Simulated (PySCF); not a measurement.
# How long does PBE0 take for C4H7FS?

C4H7FS (SMILES C=CSC(C)F) has 13 atoms, and is taken here as neutral and with spin multiplicity 1. An NMR calculation at the PBE0/pcSseg-1 level (144 basis functions) finished in 22 s in PySCF, on 1 thread of an Arm Neoverse V1.

Neighbour distances: C–S 1.75 to 1.83 Å, C–F 1.37 Å, C–C 1.32 to 1.51 Å, C–H 1.08 to 1.10 Å. NMR calculations, run with PySCF 2.14.0 (with in-house routines). Settings: density fitting. Each run used 1 thread of an Arm Neoverse V1.
- PW91 (MINI, 41 functions): 5.0 s; mean C shielding 138.5 ppm, mean H shielding 26.51 ppm, HOMO–LUMO gap 4.64 eV
- PBE0 (pcSseg-1, 144 functions; also field gradients and fields on a grid): 22 s; mean C shielding 92.2 ppm, mean H shielding 27.59 ppm, HOMO–LUMO gap 6.66 eV

No cost ratio is given, since the runs differ in settings.

Times are wall-clock times, each measured once on a shared host, where other jobs can slow it. Results belong to these settings; their convergence is not shown here.
